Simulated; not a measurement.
# What PBE and PBE0 cost for C42H30O14S7

C42H30O14S7 has 93 atoms, and is taken here with a charge of −1 and with spin multiplicity 2. A run at the PBE0-D4/def2-SVP level (1060 basis functions) needed 17 s, on one NVIDIA H100 GPU and 10 threads of an AMD EPYC 7R13 (Zen 3).

Neighbour distances: C–S 1.73 to 1.75 Å, C–O 1.36 to 1.43 Å, C–C 1.38 to 1.52 Å, C–H 1.09 to 1.11 Å. Single points, run with an electronic-structure code. Settings: def2-SVP (1060 functions); unrestricted; no search from other starts; density fitting. Each run used one NVIDIA H100 GPU and 10 threads of an AMD EPYC 7R13 (Zen 3).

| Method | Energy (hartree) | Wall time | Notes |
| --- | --- | --- | --- |
| PBE-D4 | −5451.99646 | 8.5 s | started from an earlier run |
| PBE0-D4 | −5452.28037 | 17 s |  |

No ratio is drawn from the two times, since the runs differ in settings. The highest filled level lies above zero in at least one run, where the extra charge is then held only by the finite basis.

The PBE0-D4 run was launched with `dft run in.yaml --threads 10 --pin off --events-out ev --progress --plain --max-ram 110592MiB --backend cuda --devices 0, --max-vram 75GiB`.

Each time is the wall time of a single run on a host shared with other jobs, which makes it rough. The program was a development build of December 2026, and later builds may differ in speed. Results belong to these settings; their convergence is not shown here.
